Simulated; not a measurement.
What PBE and CCSD(T) cost for AuF2

AuF2 has 3 atoms, and is taken here with a charge of −1 and with spin multiplicity 3, which need not be its ground state. A run at the CCSD(T)/def2-TZVPPD level (139 basis functions) needed 23 s, on 4 threads of an Arm Neoverse V2, building on an earlier run. Every run below took under a minute.

Neighbour distances: Au–F 2.11 Å. Single points, run with an electronic-structure code. Settings: unrestricted; no search from other starts; core potential; started from an earlier run. Hardware for each run: 4 threads of an Arm Neoverse V2.

Method      Basis                        Energy (hartree)  Correlation energy (hartree)  Wall time  Notes
PBE-D4      def2-TZVPD (123 functions)   −335.38174        –                             1.1 s
revPBE-D4   def2-TZVPD (123 functions)   −335.54731        –                             1.1 s
B97M-V      def2-TZVPD (123 functions)   −335.42847        –                             3.9 s
r²SCAN-D4   def2-TZVPD (123 functions)   −335.50093        –                             2.6 s
B3LYP-D4    def2-TZVPD (123 functions)   −335.57237        –                             1.5 s
r²SCAN0-D4  def2-TZVPD (123 functions)   −335.39913        –                             2.9 s
ωB97X-V     def2-TZVPD (123 functions)   −335.40010        –                             5.5 s
MP2         def2-TZVPD (123 functions)   −334.67631        −0.94038                      1.1 s      2 frozen orbitals
RPA@PBE     def2-TZVPD (123 functions)   −335.02009        −1.36122                      2.2 s      2 frozen orbitals
CCSD(T)     def2-TZVPPD (139 functions)  −334.86879        −1.12969                      23 s       2 frozen orbitals

No ratio to PBE-D4/def2-TZVPD is drawn for the higher levels, because of different settings or a start from an earlier run. The highest filled level lies above zero in at least one run, where the extra charge is then held only by the finite basis.

The CCSD(T)/def2-TZVPPD run was launched with:
    dft run in.yaml --threads 4 --pin off --events-out ev --progress --plain --max-ram 3916MiB

Each time is the wall time of a single run on a shared host, where other jobs can slow it. The program was a development build of December 2026, and later builds may differ in speed. Results belong to these settings; their convergence is not shown here.
